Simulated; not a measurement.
# CH5FSiZn at 8 levels of theory: results, times and hardware

CH5FSiZn (SMILES C[SiH](F)[ZnH]) has 9 atoms, and is taken here as neutral and with spin multiplicity 1. A run at the CCSD(T)/def2-TZVPP level (238 basis functions) finished in 91 s, on 4 threads of an Arm Neoverse V2. Every run below took under five minutes.

Neighbour distances include: Zn–Si 2.40 Å, Si–F 1.62 Å, Si–C 1.87 Å, Zn–H 1.56 Å. Single points, computed with an electronic-structure code. Each run used 4 threads of an Arm Neoverse V2.

| Method | Basis | Energy (hartree) | Correlation energy (hartree) | HOMO–LUMO gap (eV) | Dipole (D) | Wall time | Notes |
| --- | --- | --- | --- | --- | --- | --- | --- |
| PBE-D4 | def2-TZVPP (238 functions) | −2209.40494 | – | 3.95 | 1.53 | 1.9 s | also forces |
| r²SCAN-D4 | def2-TZVPP (238 functions) | −2209.86724 | – | 4.46 | 1.56 | 3.4 s | also forces |
| B3LYP-D4 | def2-TZVPP (238 functions) | −2210.06316 | – | 5.35 | 1.58 | 3.7 s | also forces |
| PBE0-D4 | def2-TZVPP (238 functions) | −2209.45942 | – | 5.76 | – | 2.3 s |  |
| ωB97X-V | def2-TZVPP (238 functions) | −2209.71319 | – | 9.80 | – | 6.5 s |  |
| B2PLYP | def2-TZVPP (238 functions) | −2209.47894 | – | – | – | 3.9 s | 16 frozen orbitals |
| MP2 | def2-QZVPP (434 functions) | −2208.28037 | −1.14351 | – | – | 13 s | 16 frozen orbitals |
| CCSD(T) | def2-TZVPP (238 functions) | −2208.16123 | −1.08137 | – | – | 91 s | 16 frozen orbitals |

On like hardware and at like settings, r²SCAN-D4/def2-TZVPP took about 1.7 times as long as PBE-D4/def2-TZVPP, and B3LYP-D4/def2-TZVPP about 1.9 times. No ratio to PBE-D4/def2-TZVPP is drawn for the other higher levels, since the runs differ in settings.

The CCSD(T)/def2-TZVPP run was launched with `dft run in.yaml --threads 4 --pin off --events-out ev --progress --plain --max-ram 10444MiB`.

Times are wall-clock times, each measured once on a shared host, where other jobs can slow it. The times of the program are those of a development build of December 2026. Unless noted, its times include a search for a lower state from other starts. Results belong to these settings; their convergence is not shown here.
